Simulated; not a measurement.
# Timings for C5H6ClN3: r²SCAN, CCSD(T) and more

C5H6ClN3 (SMILES NCc1cnc(Cl)nc1) has 15 atoms, and is taken here as neutral and with spin multiplicity 1. A run at the CCSD(T)/def2-SVP level (160 basis functions) took 71 s, on 4 threads of an Arm Neoverse V1.

Neighbour distances include: C–Cl 1.73 Å, C–N 1.32 to 1.45 Å, C–C 1.40 to 1.51 Å, N–H 1.02 Å. Single points, computed with an electronic-structure code. Each run used 4 threads of an Arm Neoverse V1.

| Method | Basis | Energy (hartree) | Correlation energy (hartree) | Wall time | Notes |
| --- | --- | --- | --- | --- | --- |
| MP2 | def2-TZVPP (374 functions) | −817.39300 | −1.58158 | 17 s | 13 frozen orbitals |
| CCSD(T) | def2-SVP (160 functions) | −816.62384 | −1.37498 | 71 s | 13 frozen orbitals |

No ratio is drawn from the two times, since the runs differ in settings.

Another geometry was used too. Neighbour distances include: C–Cl 1.70 Å, C–N 1.32 to 1.45 Å, C–C 1.39 to 1.51 Å, N–H 1.01 Å. Single point, computed with an electronic-structure code. Settings: def2-SVP (160 functions); no search from other starts. r²SCAN-D4 took 2.8 s on 4 threads of an Arm Neoverse V1. Result: energy −817.94811 hartree.

The CCSD(T)/def2-SVP run was launched with `dft run input.yaml --threads 4 --pin off --max-ram 7830MiB --events-out events.jsonl --progress --plain --runs-dir runs`.

Times are wall-clock times, each measured once on a shared host, where other jobs can slow it. The program was a development build of December 2026, and later builds may differ in speed. Unless noted, its times include a search for a lower state from other starts. The results hold for the settings shown, and need not be converged.
